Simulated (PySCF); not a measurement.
# C6H10F2O: results and run times by method

C6H10F2O (SMILES CC(C)CC(F)(F)C=O) has 19 atoms, and is taken here as neutral and with spin multiplicity 1. A run at the PBE0/def2-SVP level (176 basis functions) needed 11 s in PySCF, on 1 thread of an AMD EPYC 7B13 (Zen 3). Every run below took under a minute.

Neighbour distances: C–F 1.36 to 1.37 Å, C–O 1.19 Å, C–C 1.53 to 1.54 Å, C–H 1.09 to 1.10 Å. Single point, run with PySCF 2.14.0 (with in-house routines). Settings: def2-SVP (176 functions); density fitting; continuum solvent, acetonitrile. PBE0 took 11 s on 1 thread of an AMD EPYC 7B13 (Zen 3). Result: energy −508.63403 hartree, HOMO–LUMO gap 6.43 eV, dipole 2.34 D.

The geometry is the same as above. NMR calculation, run with PySCF 2.14.0 (with in-house routines). Settings: pcSseg-1 (203 functions); density fitting; continuum solvent, acetonitrile. KT3 took 24 s on 1 thread of an AMD EPYC 7B13 (Zen 3). Result: mean C shielding 111.2 ppm, mean H shielding 29.43 ppm, HOMO–LUMO gap 3.89 eV.

Each time is the wall time of a single run on a shared host, where other jobs can slow it. Results belong to these settings; their convergence is not shown here.
